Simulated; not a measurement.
# Timings for CH5AlBO: r²SCAN and PBE0

CH5AlBO (SMILES C[B+][O][AlH2]) has 9 atoms, and is taken here with a charge of +1 and with spin multiplicity 3, which need not be its ground state. A run at the PBE0/def2-TZVPD level (202 basis functions) took 5.1 s, on 2 threads of an Intel Xeon Platinum 8559C (Emerald Rapids).

Neighbour distances include: Al–O 1.85 Å, B–O 1.23 Å, B–C 1.50 Å, Al–H 1.56 Å. Single point, computed with an electronic-structure code. Settings: def2-TZVPD (202 functions); unrestricted. PBE0 took 5.1 s on 2 threads of an Intel Xeon Platinum 8559C (Emerald Rapids). Result: energy −383.02453 hartree.

Another geometry was used too. Neighbour distances include: Al–O 1.78 Å, B–O 1.23 Å, B–C 1.50 Å, Al–H 1.52 Å. Single point, run with an electronic-structure code. Settings: def2-SVP (85 functions); unrestricted; no search from other starts. r²SCAN-D4 took 1.3 s on 2 threads of an Intel Xeon Platinum 8559C (Emerald Rapids). Result: energy −382.95853 hartree.

The PBE0/def2-TZVPD run was launched with `dft run input.yaml --threads 2 --pin off --max-ram 4350MiB --events-out events.jsonl --progress --plain --runs-dir runs`.

Each time is the wall time of a single run on a host shared with other jobs, which makes it rough. The times of the program are those of a development build of December 2026. Unless noted, its times include a search for a lower state from other starts. The results hold for the settings shown, and need not be converged.
